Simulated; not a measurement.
SiNH5OF2: results and run times by method

SiNH5OF2 has 10 atoms, and is taken here as neutral and with spin multiplicity 1. A run at the CCSD(T)/def2-TZVPP level (236 basis functions) finished in 2.7 min, on 4 threads of an Arm Neoverse V1. Every run below took under five minutes.

Neighbour distances include: Si–F 1.61 to 1.63 Å, Si–O 1.94 Å, Si–N 1.85 Å, Si–H 1.47 Å. The geometry comes from a search for a transition state. Single points, computed with an electronic-structure code. Each one ran with 4 threads of an Arm Neoverse V1.

Method     Basis                       Energy (hartree)  Correlation energy (hartree)  HOMO–LUMO gap (eV)  Wall time  Notes
LDA        def2-TZVPP (236 functions)  −619.05310        –                             –                   1.1 s
PBE-D4     def2-TZVPP (236 functions)  −621.99400        –                             –                   1.8 s
B97M-V     def2-TZVPP (236 functions)  −622.29191        –                             –                   7.5 s
r²SCAN-D4  def2-TZVPP (236 functions)  −622.30679        –                             –                   3.7 s
HF         STO-3G (34 functions)       −612.15340        –                             –                   0.10 s
B3LYP-D4   def2-TZVPP (236 functions)  −622.50974        –                             –                   2.3 s
PBE0-D4    def2-TZVPP (236 functions)  −622.02325        –                             9.21                2.6 s
ωB97M-V    def2-TZVPP (236 functions)  −622.36096        –                             –                   8.0 s
B2PLYP     def2-TZVPP (236 functions)  −622.16123        –                             –                   4.6 s      9 frozen orbitals
MP2        def2-QZVPP (448 functions)  −621.57265        −1.21667                      –                   19 s       9 frozen orbitals
RPA@PBE    def2-TZVPP (236 functions)  −621.98305        −1.71934                      –                   4.8 s      9 frozen orbitals
CCSD(T)    def2-TZVPP (236 functions)  −621.50414        −1.17335                      –                   2.7 min    9 frozen orbitals

On like hardware and at like settings, B2PLYP/def2-TZVPP took about 2.6 times as long as PBE-D4/def2-TZVPP, RPA@PBE/def2-TZVPP about 2.7 times and CCSD(T)/def2-TZVPP about 93 times. No ratio to PBE-D4/def2-TZVPP is drawn for MP2/def2-QZVPP, since the runs differ in settings.

The CCSD(T)/def2-TZVPP run was launched with:
    dft run in.yaml --threads 4 --pin off --events-out ev --progress --plain --max-ram 9574MiB

Each time is the wall time of a single run on a host shared with other jobs, which makes it rough. The times of the program are those of a development build of December 2026. Unless noted, its times include a search for a lower state from other starts. Results belong to these settings; their convergence is not shown here.
